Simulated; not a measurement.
# C4H13AlO4Zr: results and run times by method

C4H13AlO4Zr has 23 atoms, and is taken here as neutral and with spin multiplicity 1. A run at the CCSD(T)/def2-TZVPP level needed 1.9 min, on one NVIDIA H100 GPU and 5 threads of an AMD EPYC 7R13 (Zen 3). Every run below took under five minutes.

Neighbour distances include: Zr–Al 2.92 Å, Zr–O 1.88 to 2.09 Å, Al–O 1.83 to 1.97 Å, Al–C 1.97 Å. Single points, computed with an electronic-structure code. Settings: def2-TZVPP; core potential. Each one ran with one NVIDIA H100 GPU and 5 threads of an AMD EPYC 7R13 (Zen 3).

| Method | Energy (hartree) | Dipole (D) | Wall time | Notes |
| --- | --- | --- | --- | --- |
| PBE-D4 | −750.54525 | 3.00 | 6.2 s | also forces |
| r²SCAN-D4 | −750.95851 | 3.15 | 5.5 s | also forces |
| B3LYP-D4 | −751.27923 | 3.18 | 5.3 s | also forces |
| PBE0-D4 | −750.56268 | 3.19 | 6.0 s | also forces |
| ωB97M-V | −750.91756 | 3.33 | 27 s | also forces |
| PBE-QIDH | −750.34616 | – | 13 s |  |
| MP2 | −749.60848 | – | 6.5 s |  |
| CCSD(T) | −749.74137 | – | 1.9 min |  |

No ratio to PBE-D4 is drawn for the higher levels, because of different settings or a GPU on a shared host.

Times are wall-clock times, each measured once on a host shared with other jobs, which makes it rough. Other jobs may have used the GPU too. The times of the program are those of a development build of December 2026. Unless noted, its times include a search for a lower state from other starts. The results hold for the settings shown, and need not be converged.
